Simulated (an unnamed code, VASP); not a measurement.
# The cost of calculations on Cd2ZnTe3

The system is an interface cell of composition Cd2ZnTe3. A run at the HSE06 level (6 atoms, 4×4×2 k mesh) finished in 38 s in the unnamed code, on 7 threads of an Arm Neoverse V2.

Cell: 6 atoms, edges of 4.589, 4.589 and 10.847 Å, angles of 90°, 90° and 120°. Single point with forces, populations and analysis of states, computed with the unnamed code. Settings: plane waves to 420 eV with PAW; a 4×4×2 k mesh; no spin polarisation. HSE06 took 38 s on 7 threads of an Arm Neoverse V2. Result: gap 1.54 eV, largest force 0.023 eV/Å.

The cell is the same as above. Single point with forces, stress and fields on a grid, computed with VASP 6.6.1. Settings: plane waves to 400 eV with PAW (Cd, Te, Zn); a 6×6×3 k mesh; no spin polarisation; PBEsol. Result: gap 0.62 eV, largest force 0.015 eV/Å.

The HSE06 run was launched with `dft run in.yaml --threads 7 --pin off --max-ram 13300MiB --runs-dir r --events-out ev --progress --plain`.

Each time is the wall time of a single run on a host shared with other jobs, which makes it rough. The times of the unnamed code are those of a development build of December 2026. Gaps lie between the cell's highest filled and lowest empty level on the k mesh. Results belong to these settings; their convergence is not shown here.
